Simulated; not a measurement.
# HgCd3Te4 at 2 levels of theory: results, times and hardware

The system is a periodic cell of composition HgCd3Te4. A run at the HSE06 level (64 atoms, 1×1×1 shifted k mesh) finished in 2.6 min, on one NVIDIA H100 GPU and 4 threads of an AMD EPYC 7R13 (Zen 3).

Cell: 64 atoms, space group P1, edges of 12.987 Å, angles of 90°, 34.23 Å³ per atom. Single point with forces, populations and analysis of states, run with an electronic-structure code. Settings: plane waves to 420 eV with PAW; a 1×1×1 shifted k mesh; no spin polarisation; symmetry off. HSE06 took 2.6 min on one NVIDIA H100 GPU and 4 threads of an AMD EPYC 7R13 (Zen 3). Result: gap 2.16 eV, largest force 0.052 eV/Å.

Starting cell: 64 atoms, space group P1, edges of 12.989 Å, angles of 90°, 34.24 Å³ per atom. Relaxation of the atoms and part of the cell, computed with an electronic-structure code. Further output: populations and fields on a grid. Settings: plane waves to 420 eV with PAW; a 1×1×1 shifted k mesh; no spin polarisation; symmetry off. PBEsol took 21 s on one NVIDIA H100 GPU and 4 threads of an AMD EPYC 7R13 (Zen 3). Result: relaxed volume 34.23 Å³/atom, gap 1.34 eV.

The HSE06 run was launched with `dft run in.yaml --threads 4 --pin off --max-ram 61750MiB --runs-dir r --events-out ev --progress --plain --backend cuda --devices 0, --max-vram 37GiB`.

Each time is the wall time of a single run on a host shared with other jobs, which makes it rough. Other jobs may have used the GPU too. The program was a development build of December 2026, and later builds may differ in speed. Gaps are read on the k mesh, which can miss the band edges. Results belong to these settings; their convergence is not shown here.
